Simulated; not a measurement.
# C2HOZn: results and run times by method

C2HOZn has 5 atoms, and is taken here with a charge of −1 and with spin multiplicity 1. A run at the CCSD(T)/def2-SVPD level (105 basis functions) finished in 79 s, on 1 thread of an AMD EPYC (Zen 3). Every run below took under five minutes.

Neighbour distances: Zn–C 2.24 Å, C–O 1.22 Å, C–C 1.30 Å, C–H 1.09 Å. Single points, run with an electronic-structure code. Hardware for each run: 1 thread of an AMD EPYC (Zen 3).

| Method | Basis | Energy (hartree) | Correlation energy (hartree) | HOMO–LUMO gap (eV) | Wall time | Notes |
| --- | --- | --- | --- | --- | --- | --- |
| PBE0 | def2-TZVPD (174 functions) | −1931.06730 | – | 3.31 | 21 s | also forces |
| MP2 | def2-TZVPPD (198 functions) | −1930.39618 | −1.38620 | – | 29 s | 8 frozen orbitals |
| CCSD(T) | def2-SVPD (105 functions) | −1929.45860 | −0.86167 | – | 79 s | 8 frozen orbitals |

No ratio to PBE0/def2-TZVPD is drawn for MP2/def2-TZVPPD or CCSD(T)/def2-SVPD, since the runs differ in settings.

The CCSD(T)/def2-SVPD run was launched with `dft run input.yaml --threads 1 --pin off --max-ram 2610MiB --events-out events.jsonl --progress --plain --runs-dir runs`.

Times are wall-clock times, each measured once on a shared host, where other jobs can slow it. The program was a development build of December 2026, and later builds may differ in speed. Unless noted, its times include a search for a lower state from other starts. The results hold for the settings shown, and need not be converged.
